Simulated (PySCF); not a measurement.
How long does PBE0 take for C8H10F2O2S?

C8H10F2O2S (SMILES C#CC1(F)CCCC(F)(OC)S1=O) has 23 atoms, and is taken here as neutral and with spin multiplicity 1. An NMR calculation at the PBE0/pcSseg-1 level (278 basis functions) needed 61 s in PySCF, on 2 threads of an Intel Xeon Platinum 8488C (Sapphire Rapids). Every run below took under five minutes.

Neighbour distances include: S–O 1.50 Å, C–S 1.90 to 1.91 Å, C–F 1.37 Å, C–O 1.35 to 1.42 Å. NMR calculations, run with PySCF 2.14.0 (with in-house routines). Settings: pcSseg-1 (278 functions); density fitting. Each run used 2 threads of an Intel Xeon Platinum 8488C (Sapphire Rapids).

Method  Mean C shielding (ppm)  Mean H shielding (ppm)  HOMO–LUMO gap (eV)  Wall time  Notes
B97-2   118.3                   28.80                   5.98                52 s
PBE0    118.0                   28.70                   6.28                61 s       also field gradients

No ratio is drawn from the two times, since the runs differ in settings.

Times are wall-clock times, each measured once on a host shared with other jobs, which makes it rough. Results belong to these settings; their convergence is not shown here.
